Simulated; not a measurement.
# C2H7B: results and run times by method

C2H7B has 10 atoms, and is taken here as neutral and with spin multiplicity 1. A geometry optimisation at the PBE0-D4/def2-SVP level (77 basis functions) took 26 s, on 1 thread of an Arm Neoverse V2. Every run below took under a minute.

Neighbour distances at the start: B–C 1.55 Å, C–H 1.10 to 1.11 Å. No bond of normal length joins CH3B and CH4, which come within 2.39 Å. Geometry optimisation, computed with an electronic-structure code. Settings: def2-SVP (77 functions). PBE0-D4 took 26 s on 1 thread of an Arm Neoverse V2. Result: energy −104.92692 hartree, dipole 2.89 D.

Neighbour distances at the start: B–C 1.55 Å, C–H 1.11 to 1.12 Å. No bond of normal length joins CH3B and CH4, which come within 2.39 Å. Geometry optimisation, computed with an electronic-structure code. Settings: def2-SVP (77 functions). PBE-D4 took 24 s on 1 thread of an Arm Neoverse V1. Result: energy −104.89833 hartree, dipole 2.89 D.

The PBE0-D4 run was launched with `dft run input.yaml --threads 1 --pin off --max-ram 2048MiB --backend cpu --events-out ev --progress --plain --runs-dir out`.

Each time is the wall time of a single run on a shared host, where other jobs can slow it. The program was a development build of December 2026, and later builds may differ in speed. Unless noted, its times include a search for a lower state from other starts. Results belong to these settings; their convergence is not shown here.
